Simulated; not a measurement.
# What PBE and PBE0 cost for Pb2S

Pb2S has 3 atoms, and is taken here as neutral and with spin multiplicity 3, which need not be its ground state. A run at the PBE0-D4/def2-TZVP level (137 basis functions) needed 7.5 s, on 4 threads of an Arm Neoverse V1. Every run below took under a minute.

Neighbour distances: Pb–Pb 3.38 Å, Pb–S 2.52 Å. Single points, computed with an electronic-structure code. Settings: def2-TZVP (137 functions); unrestricted; no search from other starts; core potential. Each one ran with 4 threads of an Arm Neoverse V1.

| Method | Energy (hartree) | Wall time | Notes |
| --- | --- | --- | --- |
| PBE-D4 | −783.91721 | 2.2 s | started from an earlier run |
| r²SCAN-D4 | −784.16879 | 13 s | started from an earlier run |
| PBE0-D4 | −783.87546 | 7.5 s |  |

No ratio to PBE-D4 is drawn for r²SCAN-D4 or PBE0-D4, because of different settings or a start from an earlier run.

The PBE0-D4 run was launched with `dft run in.yaml --threads 4 --pin off --events-out ev --progress --plain --max-ram 3916MiB`.

Times are wall-clock times, each measured once on a shared host, where other jobs can slow it. The program was a development build of December 2026, and later builds may differ in speed. The results hold for the settings shown, and need not be converged.
